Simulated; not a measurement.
# C3H2FMg at 4 levels of theory: results, times and hardware

C3H2FMg (SMILES [CH2+]C#[C][Mg][F]) has 7 atoms, and is taken here with a charge of +1 and with spin multiplicity 1. A run at the CCSD(T)/def2-SVP level (84 basis functions) finished in 8.4 s, on 1 thread of an Arm Neoverse V2.

Neighbour distances: Mg–F 1.74 Å, Mg–C 2.13 Å, C–C 1.25 to 1.34 Å, C–H 1.10 Å. Single points, computed with an electronic-structure code. Each run used 1 thread of an Arm Neoverse V2.

| Method | Basis | Energy (hartree) | Correlation energy (hartree) | HOMO–LUMO gap (eV) | Wall time | Notes |
| --- | --- | --- | --- | --- | --- | --- |
| PBE0 | def2-TZVPD (204 functions) | −414.85671 | – | 3.41 | 9.0 s | also forces |
| MP2 | def2-TZVPP (184 functions) | −414.48481 | −0.86593 | – | 4.5 s | 5 frozen orbitals |
| CCSD(T) | def2-SVP (84 functions) | −413.91180 | −0.62040 | – | 8.4 s | 5 frozen orbitals |

No ratio to PBE0/def2-TZVPD is drawn for MP2/def2-TZVPP or CCSD(T)/def2-SVP, since the runs differ in settings.

Another geometry was used too. Neighbour distances: Mg–F 1.70 Å, Mg–C 2.08 Å, C–C 1.24 to 1.34 Å, C–H 1.09 Å. Single point, run with an electronic-structure code. Settings: def2-SVP (84 functions); no search from other starts. r²SCAN-D4 took 2.1 s on 1 thread of an Arm Neoverse V2. Result: energy −414.72462 hartree.

The CCSD(T)/def2-SVP run was launched with `dft run input.yaml --threads 1 --pin off --max-ram 2610MiB --events-out events.jsonl --progress --plain --runs-dir runs`.

Each time is the wall time of a single run on a shared host, where other jobs can slow it. The program was a development build of December 2026, and later builds may differ in speed. Unless noted, its times include a search for a lower state from other starts. The results hold for the settings shown, and need not be converged.
